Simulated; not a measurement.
Timings for Si2NH7O2: B97 and r²SCAN50

Si2NH7O2 has 12 atoms, and is taken here with a charge of +1 and with spin multiplicity 2. A run at the r²SCAN50-D3(BJ)/def2-TZVP level (209 basis functions) needed 30 s, on 4 threads of an Arm Neoverse V1.

Neighbour distances include: Si–Si 2.34 Å, Si–O 1.65 Å, Si–N 1.73 Å, Si–H 1.49 to 1.50 Å. Single point, run with an electronic-structure code. Settings: def2-TZVP (209 functions); restricted open-shell. r²SCAN50-D3(BJ) took 30 s on 4 threads of an Arm Neoverse V1. Result: energy −788.04982 hartree.

Another geometry was used too. Neighbour distances include: Si–Si 2.62 Å, Si–O 1.85 Å, Si–N 1.94 Å, Si–H 1.66 to 1.68 Å. The geometry need not be a minimum. Single point, computed with an electronic-structure code. Settings: def2-mTZVPP (161 functions); unrestricted. B97 took 42 s on 4 threads of an Arm Neoverse V1. Result: energy −788.01299 hartree.

The r²SCAN50-D3(BJ)/def2-TZVP run was launched with:
    dft run in.yaml --threads 4 --pin off --events-out ev --progress --plain --max-ram 10444MiB

Times are wall-clock times, each measured once on a shared host, where other jobs can slow it. The program was a development build of December 2026, and later builds may differ in speed. Unless noted, its times include a search for a lower state from other starts. Results belong to these settings; their convergence is not shown here.
